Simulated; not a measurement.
C2H8AlFSi at 8 levels of theory: results, times and hardware

C2H8AlFSi (SMILES [CH3][Al]([F])[CH2][SiH3]) has 13 atoms, and is taken here as neutral and with spin multiplicity 1. A run at the CCSD(T)/def2-TZVPP level (289 basis functions) finished in 6.4 min, on 4 threads of an Arm Neoverse N1. Every run below took under ten minutes.

Neighbour distances include: Al–F 1.66 Å, Si–C 1.87 Å, Al–C 1.94 Å, Si–H 1.49 Å. Single points, run with an electronic-structure code. Each run used 4 threads of an Arm Neoverse N1.

Method     Basis                       Energy (hartree)  Correlation energy (hartree)  HOMO–LUMO gap (eV)  Dipole (D)  Wall time  Notes
PBE-D4     def2-TZVPP (289 functions)  −712.48233        –                             5.38                1.85        5.0 s      also forces
r²SCAN-D4  def2-TZVPP (289 functions)  −712.83862        –                             5.99                1.87        10 s       also forces
PBE0-D4    def2-TZVPP (289 functions)  −712.55294        –                             7.43                –           6.5 s
ωB97M-V    def2-TZVPP (289 functions)  −712.86411        –                             11.17               1.86        24 s       also forces
ωB97X-V    def2-TZVPP (289 functions)  −712.84061        –                             11.66               –           17 s
B2PLYP     def2-TZVPP (289 functions)  −712.61348        –                             –                   –           11 s       13 frozen orbitals
MP2        def2-QZVPP (551 functions)  −711.77779        −0.87499                      –                   –           47 s       13 frozen orbitals
CCSD(T)    def2-TZVPP (289 functions)  −711.77180        −0.89415                      –                   –           6.4 min    13 frozen orbitals

With matching settings and hardware, r²SCAN-D4/def2-TZVPP took about 2.0 times as long as PBE-D4/def2-TZVPP, and ωB97M-V/def2-TZVPP about 4.7 times. No ratio to PBE-D4/def2-TZVPP is drawn for the other higher levels, since the runs differ in settings.

The CCSD(T)/def2-TZVPP run was launched with:
    dft run in.yaml --threads 4 --pin off --events-out ev --progress --plain --max-ram 10444MiB

Each time is the wall time of a single run on a shared host, where other jobs can slow it. The times of the program are those of a development build of December 2026. Unless noted, its times include a search for a lower state from other starts. The results hold for the settings shown, and need not be converged.
